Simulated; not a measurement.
# C3H4N2SSe: results and run times by method

C3H4N2SSe (SMILES C[Se]c1ncsn1) has 11 atoms, and is taken here as neutral and with spin multiplicity 3, which need not be its ground state. A run at the PBE0/def2-SVPD level (200 basis functions) finished in 12 s, on 4 threads of an Arm Neoverse V1. Every run below took under a minute.

Neighbour distances include: C–Se 1.91 to 1.96 Å, N–S 1.68 Å, C–S 1.74 Å, C–N 1.31 to 1.38 Å. Single point, run with an electronic-structure code. Settings: def2-SVPD (200 functions); unrestricted. PBE0 took 12 s on 4 threads of an Arm Neoverse V1. Result: energy −3024.59020 hartree.

Another geometry was used too. Neighbour distances include: C–Se 1.86 to 1.95 Å, N–S 1.63 Å, C–S 1.73 Å, C–N 1.29 to 1.35 Å. Single point, run with an electronic-structure code. Settings: def2-SVP (140 functions); unrestricted; no search from other starts. r²SCAN-D4 took 5.1 s on 4 threads of an Arm Neoverse V1. Result: energy −3025.09274 hartree.

The PBE0/def2-SVPD run was launched with `dft run input.yaml --threads 4 --pin off --max-ram 7830MiB --events-out events.jsonl --progress --plain --runs-dir runs`.

Each time is the wall time of a single run on a shared host, where other jobs can slow it. The times of the program are those of a development build of December 2026. Unless noted, its times include a search for a lower state from other starts. Results belong to these settings; their convergence is not shown here.
